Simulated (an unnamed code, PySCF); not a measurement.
# C6H13F at 3 levels of theory: results, times and hardware

C6H13F (SMILES CCC(C)(C)CF) has 20 atoms, and is taken here as neutral and with spin multiplicity 1. An NMR calculation at the PBE0/6-311G** level (204 basis functions) needed 18 s in PySCF, on 1 thread of an AMD EPYC 9R45 (Zen 5).

Neighbour distances: C–F 1.37 Å, C–C 1.53 to 1.54 Å, C–H 1.09 to 1.10 Å. NMR calculations, run with PySCF 2.14.0 (with in-house routines). Settings: density fitting. Hardware for each run: 1 thread of an AMD EPYC 9R45 (Zen 5).
- PBE (pcSseg-1, 184 functions; also field gradients): 23 s; mean C shielding 144.0 ppm, mean H shielding 30.06 ppm, HOMO–LUMO gap 7.73 eV
- PBE0 (6-311G**, 204 functions): 18 s; mean C shielding 153.3 ppm, mean H shielding 30.55 ppm, HOMO–LUMO gap 9.96 eV

No ratio is drawn from the two times, since the runs differ in settings.

Another geometry was used too. Neighbour distances: C–F 1.37 Å, C–C 1.52 to 1.54 Å, C–H 1.09 to 1.10 Å. Single point, computed with the unnamed code. Settings: def2-SVP (163 functions); no search from other starts. r²SCAN-D4 result: energy −335.86906 hartree.

The r²SCAN-D4/def2-SVP run was launched with `dft run input.yaml --threads 4 --pin off --max-ram 7830MiB --events-out events.jsonl --progress --plain --runs-dir runs`.

Times are wall-clock times, each measured once on a host shared with other jobs, which makes it rough. The results hold for the settings shown, and need not be converged.
